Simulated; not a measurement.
# Si2NH9 at 2 levels of theory: results, times and hardware

Si2NH9 has 12 atoms, and is taken here as neutral and with spin multiplicity 1. A geometry optimisation at the PBE0-D4/6-31G* level (71 basis functions) took 95 s, on 1 thread of an Arm Neoverse V2.

Neighbour distances at the start include: Si–Si 2.34 Å, Si–N 1.78 Å, Si–H 1.49 Å, N–H 1.01 Å. No bond of normal length joins Si2NH7 and H2, which come within 2.23 Å. Geometry optimisation, computed with an electronic-structure code. Settings: 6-31G* (71 functions). PBE0-D4 took 95 s on 1 thread of an Arm Neoverse V2. Result: energy −638.77068 hartree, dipole 1.65 D.

Neighbour distances at the start include: Si–Si 2.26 Å, Si–N 1.74 Å, Si–H 1.49 to 1.50 Å, N–H 1.01 Å. No bond of normal length joins Si2NH7 and H2, which come within 2.23 Å. Geometry optimisation, run with an electronic-structure code. Settings: 6-31G* (71 functions). r²SCAN-D4 took 20 s on 1 thread of an AMD EPYC 9R45 (Zen 5). Result: energy −638.99136 hartree, dipole 1.41 D.

The PBE0-D4 run was launched with `dft run input.yaml --threads 1 --pin off --max-ram 2048MiB --backend cpu --events-out ev --progress --plain --runs-dir out`.

Each time is the wall time of a single run on a shared host, where other jobs can slow it. The program was a development build of December 2026, and later builds may differ in speed. Unless noted, its times include a search for a lower state from other starts. The results hold for the settings shown, and need not be converged.
